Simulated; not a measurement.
# CrHO3Cl: results and run times by method

CrHO3Cl has 6 atoms, and is taken here as neutral and with spin multiplicity 1. A run at the CCSD(T)/def2-SVP level (96 basis functions) took 35 s, on 2 threads of an Arm Neoverse V2.

Neighbour distances: Cr–Cl 2.43 Å, Cr–O 1.55 to 1.56 Å, Cl–H 1.30 Å. Single points, run with an electronic-structure code. Each run used 2 threads of an Arm Neoverse V2.
- MP2 (def2-TZVPP, 213 functions; 13 frozen orbitals): 31 s; energy −1729.67235 hartree, correlation energy −1.87547 hartree
- CCSD(T) (def2-SVP, 96 functions; 13 frozen orbitals): 35 s; energy −1728.53247 hartree, correlation energy −1.35991 hartree

No ratio is drawn from the two times, since the runs differ in settings.

Another geometry was used too. Neighbour distances: Cr–Cl 2.26 Å, Cr–O 1.55 to 1.56 Å, Cl–H 1.28 Å. Single point, computed with an electronic-structure code. Settings: def2-SVP (96 functions); no search from other starts. r²SCAN-D4 took 2.4 s on 2 threads of an Arm Neoverse V2. Result: energy −1730.37334 hartree, HOMO–LUMO gap 3.15 eV.

The CCSD(T)/def2-SVP run was launched with `dft run input.yaml --threads 2 --pin off --max-ram 5220MiB --events-out events.jsonl --progress --plain --runs-dir runs`.

Times are wall-clock times, each measured once on a host shared with other jobs, which makes it rough. The program was a development build of December 2026, and later builds may differ in speed. Unless noted, its times include a search for a lower state from other starts. The results hold for the settings shown, and need not be converged.
